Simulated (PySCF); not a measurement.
# Timings for C2H5OS: HSE06, PBE0 and more

C2H5OS (SMILES C[S+]=CO) has 9 atoms, and is taken here with a charge of +1 and with spin multiplicity 1. A run at the PBE0-D3(BJ)/def2-TZVPD level (205 basis functions) finished in 9.9 s in PySCF, on 1 thread of an Arm Neoverse N1.

Neighbour distances: C–S 1.66 to 1.81 Å, C–O 1.28 Å, O–H 0.97 Å, C–H 1.10 Å. Single points, computed with PySCF 2.14.0 (with in-house routines). Settings: density fitting.
- HSE06 (def2-TZVP, 160 functions): 15 s on 1 thread of an Arm Neoverse N1; energy −552.13705 hartree, HOMO–LUMO gap 5.23 eV
- PBE0-D3(BJ) (def2-TZVPD, 205 functions): 9.9 s on 1 thread of an Arm Neoverse N1; energy −552.11292 hartree, HOMO–LUMO gap 6.00 eV
- ωB97X-D3(BJ) (def2-TZVP, 160 functions): 5.3 s on 1 thread of an Arm Neoverse V1; energy −552.48466 hartree, HOMO–LUMO gap 10.55 eV

No ratio to HSE06/def2-TZVP is drawn for PBE0-D3(BJ)/def2-TZVPD or ωB97X-D3(BJ)/def2-TZVP, since the runs differ in hardware or settings.

Each time is the wall time of a single run on a shared host, where other jobs can slow it. Results belong to these settings; their convergence is not shown here.
